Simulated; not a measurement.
What ωB97 and PBE0 cost for AlSiH3O4F2

AlSiH3O4F2 has 11 atoms, and is taken here with a charge of −1 and with spin multiplicity 2. A run at the PBE0/def2-SVPD level (210 basis functions) took 14 s, on 2 threads of an Arm Neoverse V1. Every run below took under a minute.

Neighbour distances include: Al–Si 2.61 Å, Al–F 1.66 Å, Si–O 1.62 to 1.76 Å, Al–O 1.78 to 1.92 Å. Single point, run with an electronic-structure code. Settings: def2-SVPD (210 functions); unrestricted; no search from other starts. PBE0 took 14 s on 2 threads of an Arm Neoverse V1. Result: energy −1033.48863 hartree.

Another geometry was used too. Neighbour distances include: Al–Si 2.65 Å, Si–O 1.55 to 1.90 Å, Al–F 1.50 to 1.67 Å, Al–O 1.72 to 1.81 Å. The geometry need not be a minimum. Single point, run with an electronic-structure code. Settings: def2-TZVP (278 functions); unrestricted. ωB97 took 13 s on 4 threads of an Intel Xeon 6975P-C (Granite Rapids). Result: energy −1034.81615 hartree.

The PBE0/def2-SVPD run was launched with:
    dft run input.yaml --threads 2 --pin off --max-ram 6090MiB --events-out events.jsonl --progress --plain --runs-dir runs

Times are wall-clock times, each measured once on a host shared with other jobs, which makes it rough. The times of the program are those of a development build of December 2026. Unless noted, its times include a search for a lower state from other starts. Results belong to these settings; their convergence is not shown here.
